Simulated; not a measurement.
# C4H4BrF: results and run times by method

C4H4BrF (SMILES C#CC(Br)CF) has 10 atoms, and is taken here as neutral and with spin multiplicity 1. A run at the r²SCAN-D4/def2-SVP level (122 basis functions) took 2.0 s, on 2 threads of an Intel Xeon at 2.7 GHz. Every run below took under ten seconds.

Neighbour distances: C–Br 1.98 Å, C–F 1.37 Å, C–C 1.20 to 1.53 Å, C–H 1.05 to 1.10 Å. Single points, run with an electronic-structure code. Each run used 2 threads of an Intel Xeon at 2.7 GHz.

| Method | Basis | Energy (hartree) | Wall time | Notes |
| --- | --- | --- | --- | --- |
| r²SCAN-D4 | def2-SVP (122 functions) | −2828.09559 | 2.0 s | no search from other starts |
| HF | STO-3G (47 functions) | −2794.55280 | 0.43 s |  |

No cost ratio is given, since the runs differ in settings.

The r²SCAN-D4/def2-SVP run was launched with `dft run input.yaml --threads 2 --pin off --max-ram 4350MiB --events-out events.jsonl --progress --plain --runs-dir runs`.

Times are wall-clock times, each measured once on a shared host, where other jobs can slow it. The times of the program are those of a development build of December 2026. Unless noted, its times include a search for a lower state from other starts. The results hold for the settings shown, and need not be converged.
